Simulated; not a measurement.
# Timings for SnCl2F: PBE, CCSD(T) and more

SnCl2F has 4 atoms, and is taken here as neutral and with spin multiplicity 2. A run at the CCSD(T)/def2-SVP level (76 basis functions) finished in 12 s, on 1 thread of an Intel Xeon Platinum 8259CL (Cascade Lake). Every run below took under a minute.

Neighbour distances: Sn–Cl 2.39 Å, Sn–F 1.95 Å. Single points, computed with an electronic-structure code. Settings: def2-SVP (76 functions); unrestricted; core potential. Each one ran with 1 thread of an Intel Xeon Platinum 8259CL (Cascade Lake).

| Method | Energy (hartree) | Correlation energy (hartree) | Wall time | Notes |
| --- | --- | --- | --- | --- |
| BLYP | −1234.19980 | – | 10 s |  |
| PBE | −1233.79439 | – | 8.7 s |  |
| r²SCAN | −1234.24930 | – | 6.6 s |  |
| HF | −1231.51169 | – | 2.2 s |  |
| B3LYP | −1234.35960 | – | 4.5 s |  |
| PBE0-D4 | −1233.87508 | – | 4.5 s |  |
| ωB97M-V | −1234.14801 | – | 17 s |  |
| B2PLYP | −1233.62060 | – | 6.0 s | 15 frozen orbitals |
| MP2 | −1232.04730 | −0.53561 | 2.2 s | 15 frozen orbitals |
| RPA@PBE | −1232.30452 | −0.85396 | 13 s | 15 frozen orbitals |
| CCSD(T) | −1232.08863 | −0.57694 | 12 s | 15 frozen orbitals |

No ratio to PBE is drawn for the higher levels, because of different settings or searches for a lower state. MP2 gives 93 % of the correlation energy of CCSD(T).

The CCSD(T) run was launched with `dft run molecule.yaml --threads 1 --pin off --max-ram 3480MiB --events-out events.jsonl --progress --plain --runs-dir runs`.

Each time is the wall time of a single run on a shared host, where other jobs can slow it. The times of the program are those of a development build of December 2026. Unless noted, its times include a search for a lower state from other starts. Results belong to these settings; their convergence is not shown here.
